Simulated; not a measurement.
# C2H8MgN at 4 levels of theory: results, times and hardware

C2H8MgN (SMILES C[NH2+][Mg][CH3]) has 12 atoms, and is taken here with a charge of +1 and with spin multiplicity 1. A run at the CCSD(T)/def2-SVP level (100 basis functions) finished in 9.0 s, on 2 threads of an Arm Neoverse V1.

Neighbour distances include: Mg–N 2.13 Å, Mg–C 2.07 Å, C–N 1.50 Å, N–H 1.03 Å. Single points, computed with an electronic-structure code. Each run used 2 threads of an Arm Neoverse V1.
- PBE0 (def2-TZVPD, 218 functions; also forces): 6.3 s; energy −335.42279 hartree, HOMO–LUMO gap 5.64 eV
- MP2 (def2-TZVPP, 237 functions; 4 frozen orbitals): 3.9 s; energy −335.08533 hartree, correlation energy −0.77383 hartree
- CCSD(T) (def2-SVP, 100 functions; 4 frozen orbitals): 9.0 s; energy −334.65833 hartree, correlation energy −0.56937 hartree

No ratio to PBE0/def2-TZVPD is drawn for MP2/def2-TZVPP or CCSD(T)/def2-SVP, since the runs differ in settings.

Another geometry was used too. Neighbour distances include: Mg–N 2.21 Å, Mg–C 2.08 Å, C–N 1.48 Å, N–H 1.02 Å. Single point, run with an electronic-structure code. Settings: def2-SVP (100 functions); no search from other starts. r²SCAN-D4 took 1.8 s on 2 threads of an Arm Neoverse V1. Result: energy −335.34838 hartree.

The CCSD(T)/def2-SVP run was launched with `dft run input.yaml --threads 2 --pin off --max-ram 4350MiB --events-out events.jsonl --progress --plain --runs-dir runs`.

Times are wall-clock times, each measured once on a host shared with other jobs, which makes it rough. The program was a development build of December 2026, and later builds may differ in speed. Unless noted, its times include a search for a lower state from other starts. Results belong to these settings; their convergence is not shown here.
